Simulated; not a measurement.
# The cost of calculations on SnH2OBrF

SnH2OBrF (SMILES [OH][SnH]([F])[Br]) has 6 atoms, and is taken here as neutral and with spin multiplicity 1. A run at the CCSD(T)/def2-TZVPP level (188 basis functions) took 51 s, on 4 threads of an Intel Xeon Platinum 8581C (Emerald Rapids).

Neighbour distances include: Sn–Br 2.45 Å, Sn–F 1.91 Å, Sn–O 1.94 Å, Sn–H 1.69 Å. Single points, run with an electronic-structure code. Settings: core potential. Each run used 4 threads of an Intel Xeon Platinum 8581C (Emerald Rapids).

| Method | Basis | Energy (hartree) | Correlation energy (hartree) | HOMO–LUMO gap (eV) | Dipole (D) | Wall time | Notes |
| --- | --- | --- | --- | --- | --- | --- | --- |
| LDA | def2-TZVPP (188 functions) | −2959.82763 | – | 4.63 | – | 0.70 s |  |
| revPBE-D4 | def2-TZVPP (188 functions) | −2964.67824 | – | 4.79 | – | 0.95 s |  |
| B97M-V | def2-TZVPP (188 functions) | −2964.38543 | – | 5.46 | – | 3.3 s |  |
| r²SCAN-D4 | def2-TZVPP (188 functions) | −2964.89574 | – | 5.36 | 1.46 | 2.0 s | also forces |
| HSE06-D4 | def2-TZVPP (188 functions) | −2964.43415 | – | 6.29 | – | 1.7 s |  |
| PBE0-D4 | def2-TZVPP (188 functions) | −2964.43878 | – | 7.06 | – | 1.6 s |  |
| r²SCANh-D4 | def2-TZVPP (188 functions) | −2964.87195 | – | 6.20 | – | 2.2 s |  |
| B2PLYP | def2-TZVPP (188 functions) | −2964.21247 | – | – | – | 2.7 s | 15 frozen orbitals |
| MP2 | def2-QZVPP (345 functions) | −2963.13927 | −1.66442 | – | – | 8.0 s | 15 frozen orbitals |
| RPA@PBE | def2-TZVPP (188 functions) | −2962.93840 | −1.59469 | – | – | 2.7 s | 15 frozen orbitals |
| CCSD(T) | def2-TZVPP (188 functions) | −2962.53615 | −1.12279 | – | – | 51 s | 15 frozen orbitals |

At the same numerical settings on the same kind of machine, B2PLYP/def2-TZVPP took about 0.82 times as long as B97M-V/def2-TZVPP, RPA@PBE/def2-TZVPP about 0.80 times and CCSD(T)/def2-TZVPP about 15 times. A ratio under one can come from fewer iterations or a quieter host. No ratio to B97M-V/def2-TZVPP is drawn for MP2/def2-QZVPP, since the runs differ in settings.

The CCSD(T)/def2-TZVPP run was launched with `dft run in.yaml --threads 4 --pin off --events-out ev --progress --plain --max-ram 10444MiB`.

Each time is the wall time of a single run on a host shared with other jobs, which makes it rough. The program was a development build of December 2026, and later builds may differ in speed. Unless noted, its times include a search for a lower state from other starts. Results belong to these settings; their convergence is not shown here.
